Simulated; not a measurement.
# Sr3Al2As4 at 4 levels of theory: results, times and hardware

The system is a crystal of composition Sr3Al2As4. A run at the HSE06 level (18 atoms, 2×2×2 k mesh) took 65 s, on one NVIDIA H100 GPU and 4 threads of an AMD EPYC 7R13 (Zen 3). Every run below took under five minutes.

Cell: 18 atoms, space group C2/c, edges of 8.564, 8.564 and 6.847 Å, angles of 90.5°, 90.5° and 75.4°, 27.00 Å³ per atom. Single points with forces, stress and bands on a path, run with an electronic-structure code. Settings: no spin polarisation. Hardware for each run: one NVIDIA H100 GPU and 4 threads of an AMD EPYC 7R13 (Zen 3).

| Method | Basis | k mesh | Gap (eV) | Pressure (GPa) | Largest force (eV/Å) | Wall time | Notes |
| --- | --- | --- | --- | --- | --- | --- | --- |
| PBE | PAW, 420 eV | 4×4×4 | 1.19 | 0.9 | 0.170 | 6.2 s |  |
| r²SCAN | PAW, 500 eV | 4×4×4 | 1.54 | 0.0 | 0.003 | 11 s | also fields on a grid |
| HSE06 | PAW, 420 eV | 2×2×2 | 1.80 | 0.0 | 0.062 | 65 s |  |
| PBE0 | PAW, 420 eV | 2×2×2 | 2.45 | −0.1 | 0.062 | 94 s |  |

No ratio to PBE is drawn for r²SCAN, HSE06 or PBE0, since the runs differ in settings.

Starting cell: 18 atoms, space group C2/c, edges of 8.607, 8.607 and 6.878 Å, angles of 90.4°, 90.4° and 75.4°, 27.40 Å³ per atom. Relaxation of cell and atoms, computed with an electronic-structure code. Settings: plane waves to 500 eV with PAW; a 4×4×4 k mesh; no spin polarisation. r²SCAN took 8.6 s on one NVIDIA H100 GPU and 4 threads of an AMD EPYC 7R13 (Zen 3). Result: relaxed volume 27.00 Å³/atom, gap 1.54 eV.

Each time is the wall time of a single run on a host shared with other jobs, which makes it rough. Other jobs may have used the GPU too. The program was a development build of December 2026, and later builds may differ in speed. Gaps are read on the k mesh, which can miss the band edges. Results belong to these settings; their convergence is not shown here.
